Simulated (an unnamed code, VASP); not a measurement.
# How long does r²SCAN take for NaCu3O4?

The system is a crystal of composition NaCu3O4. A relaxation of cell and atoms at the r²SCAN+rVV10 level (8 atoms, 6×6×8 k mesh) took 3.2 min in the unnamed code, on 4 threads of an Intel Xeon at 2.5 GHz (Skylake/Cascade Lake).

Starting cell: 8 atoms, space group Cmmm, edges of 5.137, 5.137 and 3.013 Å, angles of 90°, 90° and 107°, 9.51 Å³ per atom. Relaxation of cell and atoms, run with the unnamed code. Settings: plane waves to 500 eV with PAW; a 6×6×8 k mesh; no spin polarisation. r²SCAN+rVV10 took 3.2 min on 4 threads of an Intel Xeon at 2.5 GHz (Skylake/Cascade Lake). Result: relaxed volume 9.48 Å³/atom, no gap.

Another cell: 8 atoms, space group Cmmm, edges of 6.081, 6.081 and 3.450 Å, angles of 90°, 90° and 126.7°, 12.78 Å³ per atom. Single point with forces and stress, computed with VASP 6.6.1. Settings: plane waves to 600 eV with PAW (Cu, Na_pv, O); an 8×8×10 k mesh; no spin polarisation; PBEsol. Result: no gap, pressure −5.2 GPa, largest force 0.321 eV/Å.

The r²SCAN+rVV10 run was launched with `dft run input.yaml --threads 4 --pin off --max-ram 4608MiB --backend cpu --events-out ev --progress --plain --runs-dir out`.

Each time is the wall time of a single run on a host shared with other jobs, which makes it rough. The times of the unnamed code are those of a development build of December 2026. The results hold for the settings shown, and need not be converged.
